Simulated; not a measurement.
# C5H7 at 5 levels of theory: results, times and hardware

C5H7 (SMILES [CH]1C=CCC1) has 12 atoms, and is taken here as neutral and with spin multiplicity 2. A run at the CCSD(T)/def2-SVP level (105 basis functions) finished in 35 s, on 2 threads of an AMD EPYC 7R43 (Zen 3).

Neighbour distances: C–C 1.39 to 1.55 Å, C–H 1.09 to 1.11 Å. Single points, computed with an electronic-structure code. Settings: unrestricted. Hardware for each run: 2 threads of an AMD EPYC 7R43 (Zen 3).
- PBE0 (def2-TZVPD, 248 functions; also forces): 22 s; energy −194.51596 hartree, dipole 0.40 D
- MP2 (def2-TZVPP, 253 functions; 5 frozen orbitals): 9.3 s; energy −194.22479 hartree, correlation energy −0.77974 hartree
- CCSD(T) (def2-SVP, 105 functions; 5 frozen orbitals): 35 s; energy −193.96172 hartree, correlation energy −0.72562 hartree

No ratio to PBE0/def2-TZVPD is drawn for MP2/def2-TZVPP or CCSD(T)/def2-SVP, since the runs differ in settings. ⟨S²⟩ of the unrestricted determinant reaches 0.96, against 0.75 for a pure spin state.

Neighbour distances: C–C 1.39 to 1.55 Å, C–H 1.09 to 1.11 Å. Single points, run with an electronic-structure code. Settings: def2-TZVP (197 functions); unrestricted; no search from other starts; started from an earlier run. Each run used 4 threads of an Arm Neoverse V2.
- PBE-D4 (also forces): 2.7 s; energy −194.49525 hartree, dipole 0.44 D
- r²SCAN-D4: 3.9 s; energy −194.63825 hartree

No ratio is drawn from the two times, since the runs differ in settings.

The CCSD(T)/def2-SVP run was launched with `dft run input.yaml --threads 2 --pin off --max-ram 4350MiB --events-out events.jsonl --progress --plain --runs-dir runs`.

Each time is the wall time of a single run on a shared host, where other jobs can slow it. The program was a development build of December 2026, and later builds may differ in speed. Unless noted, its times include a search for a lower state from other starts. The results hold for the settings shown, and need not be converged.
